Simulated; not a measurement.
# Ga16CN16 at 4 levels of theory: results, times and hardware

The system is a supercell of composition Ga16CN16. A run at the HSE06 level (33 atoms, 1×1×1 shifted k mesh) finished in 41 s, on one NVIDIA H100 GPU and 2 threads of an AMD EPYC 7R13 (Zen 3), building on an earlier run. Every run below took under a minute.

Cell: 33 atoms, edges of 6.437, 6.437 and 10.486 Å, angles of 90°, 90° and 120°, 11.40 Å³ per atom. Single points with forces, computed with an electronic-structure code. Settings: a 1×1×1 shifted k mesh; spin-polarised; total moment held. Each run used one NVIDIA H100 GPU and 2 threads of an AMD EPYC 7R13 (Zen 3).

| Method | Basis | Gap (eV) | Largest force (eV/Å) | Net moment (μB) | Wall time | Notes |
| --- | --- | --- | --- | --- | --- | --- |
| LDA | PAW, 420 eV | 0.37 | 0.326 | 2.00 | 8.1 s |  |
| PBE | PAW, 550 eV | 0.60 | 0.028 | 2.00 | 7.3 s |  |
| r²SCAN | PAW, 500 eV | 1.12 | 0.168 | 2.00 | 12 s |  |
| HSE06 | PAW, 420 eV | 2.08 | 0.385 | 2.00 | 41 s | started from an earlier run; also populations, field gradients and analysis of states |

No ratio to PBE is drawn for r²SCAN or HSE06, since the runs differ in settings. From LDA to HSE06 the gap goes from 0.37 to 2.08 eV. At one k point in this cell, the results of HSE06 may be off.

Each time is the wall time of a single run on a shared host, where other jobs can slow it. Other jobs may have used the GPU too. The program was a development build of December 2026, and later builds may differ in speed. With spin, its times can include a search for a lower state. Gaps lie between the cell's highest filled and lowest empty level on the k mesh. The 1×1×1 mesh is coarse, and a denser one would cost more. Results belong to these settings; their convergence is not shown here.
